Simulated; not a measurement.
# The cost of calculations on C3H6BFO

C3H6BFO has 12 atoms, and is taken here with a charge of +1 and with spin multiplicity 2. A run at the BHLYP/aug-cc-pVDZ level (192 basis functions) took 3.4 s, on 4 threads of an Arm Neoverse V2.

Neighbour distances include: C–F 1.34 Å, C–O 1.53 Å, B–O 1.65 Å, C–C 1.32 to 1.46 Å. Single point, computed with an electronic-structure code. Settings: aug-cc-pVDZ (192 functions); unrestricted. BHLYP took 3.4 s on 4 threads of an Arm Neoverse V2. Result: energy −317.30811 hartree.

Another geometry was used too. Neighbour distances include: C–F 1.41 Å, C–O 1.37 Å, B–O 1.86 Å, C–C 1.23 Å. No bond of normal length joins CH4BO, C2HF and H, which come within 1.34 Å. The geometry need not be a minimum. Single point, run with an electronic-structure code. Settings: 6-31++G** (144 functions); unrestricted; scalar-relativistic. r²SCANh-D3(BJ)-ATM took 6.5 s on 4 threads of an Arm Neoverse V2. Result: energy −317.11470 hartree.

The BHLYP/aug-cc-pVDZ run was launched with `dft run in.yaml --threads 4 --pin off --events-out ev --progress --plain --max-ram 10444MiB`.

Times are wall-clock times, each measured once on a host shared with other jobs, which makes it rough. The times of the program are those of a development build of December 2026. Unless noted, its times include a search for a lower state from other starts. The results hold for the settings shown, and need not be converged.
